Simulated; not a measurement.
# How long does HSE06 take for KMnP?

The system is a crystal of composition KMnP. A run at the HSE06 level (6 atoms, 3×3×1 k mesh) took 32 s, on 2 threads of an Intel Xeon Platinum 8488C (Sapphire Rapids).

Starting cell: 6 atoms, space group P4/nmm, edges of 3.946, 3.946 and 10.761 Å, angles of 90°, 27.93 Å³ per atom. Relaxations of cell and atoms, run with an electronic-structure code. Further output: populations. Settings: a 10×10×4 k mesh; spin-polarised.
- PBE (plane waves to 420 eV with PAW): 7.7 min on 1 thread of an Arm Neoverse V2; relaxed volume 27.98 Å³/atom, no gap
- r²SCAN (plane waves to 500 eV with PAW): 41 min on 1 thread of an AMD EPYC 7R43 (Zen 3); relaxed volume 22.80 Å³/atom, gap 1.26 eV

No ratio is drawn from the two times, since the runs differ in hardware and settings.

Another cell: 6 atoms, space group P4/nmm, edges of 4.235, 4.235 and 7.617 Å, angles of 90°, 22.77 Å³ per atom. Single point with forces, stress, DOS, Bader charges, populations and fields on a grid, computed with an electronic-structure code. Settings: plane waves to 420 eV with PAW; a 3×3×1 k mesh; no spin polarisation. HSE06 took 32 s on 2 threads of an Intel Xeon Platinum 8488C (Sapphire Rapids). Result: no gap, pressure −11.2 GPa, largest force 1.880 eV/Å.

The forces show that the atoms are well away from equilibrium.

The HSE06 run was launched with `dft run input.yaml --threads 2 --pin off --max-ram 5120MiB --backend cpu --events-out ev --progress --plain --runs-dir out`.

Each time is the wall time of a single run on a shared host, where other jobs can slow it. The times of the program are those of a development build of December 2026. With spin, its times can include a search for a lower state. Gaps are read on the k mesh, which can miss the band edges. The 3×3×1 mesh is coarse, and a denser one would cost more. Some runs may not have reached the lowest state. The results hold for the settings shown, and need not be converged.
